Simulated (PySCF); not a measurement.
What ωB97X and TPSSh cost for C5H5Pb

C5H5Pb has 11 atoms, and is taken here with a charge of +1 and with spin multiplicity 1. A run at the TPSSh level (121 basis functions) took 12 s in PySCF, on 2 threads of an Arm Neoverse V2, building on an earlier run. Every run below took under a minute.

Neighbour distances: Pb–C 2.57 Å, C–C 1.43 Å, C–H 1.09 Å. Single points with forces, computed with PySCF 2.14.0. Settings: Pb def2-SVP with ECP60, C def2-SVP, H def2-SVP (121 functions); density fitting; started from an earlier run. Hardware for each run: 2 threads of an Arm Neoverse V2.

Method  Energy (hartree)  HOMO–LUMO gap (eV)  Wall time
TPSSh   −386.01851        5.07                12 s
ωB97X   −386.02491        9.82                9.1 s

No cost ratio is given, because of a start from an earlier run.

The TPSSh run was launched with:
    OMP_NUM_THREADS=2 python run.py

Times are wall-clock times, each measured once on a shared host, where other jobs can slow it. The results hold for the settings shown, and need not be converged.
